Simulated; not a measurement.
# How long does CCSD(T) take for Sn3S3?

Sn3S3 has 6 atoms, and is taken here with a charge of +1 and with spin multiplicity 2. A run at the CCSD(T)/def2-SVP level (132 basis functions) finished in 2.0 min, on 4 threads of an Arm Neoverse V1, building on an earlier run. Every run below took under five minutes.

Neighbour distances: Sn–Sn 3.23 Å, Sn–S 2.48 to 2.76 Å. Single points, run with an electronic-structure code. Settings: unrestricted; no search from other starts; core potential. Hardware for each run: 4 threads of an Arm Neoverse V1.

| Method | Basis | Energy (hartree) | Correlation energy (hartree) | Wall time | Notes |
| --- | --- | --- | --- | --- | --- |
| PBE-D4 | def2-TZVP (261 functions) | −1837.02301 | – | 10 s | started from an earlier run |
| r²SCAN-D4 | def2-TZVP (261 functions) | −1837.66732 | – | 26 s | started from an earlier run |
| PBE0-D4 | def2-TZVP (261 functions) | −1837.11702 | – | 22 s |  |
| CCSD(T) | def2-SVP (132 functions) | −1832.94479 | −0.72748 | 2.0 min | 27 frozen orbitals; started from an earlier run |

No ratio to PBE-D4/def2-TZVP is drawn for r²SCAN-D4/def2-TZVP, PBE0-D4/def2-TZVP or CCSD(T)/def2-SVP, because of different settings or a start from an earlier run.

The CCSD(T)/def2-SVP run was launched with `dft run in.yaml --threads 4 --pin off --events-out ev --progress --plain --max-ram 4787MiB`.

Each time is the wall time of a single run on a shared host, where other jobs can slow it. The program was a development build of December 2026, and later builds may differ in speed. Results belong to these settings; their convergence is not shown here.
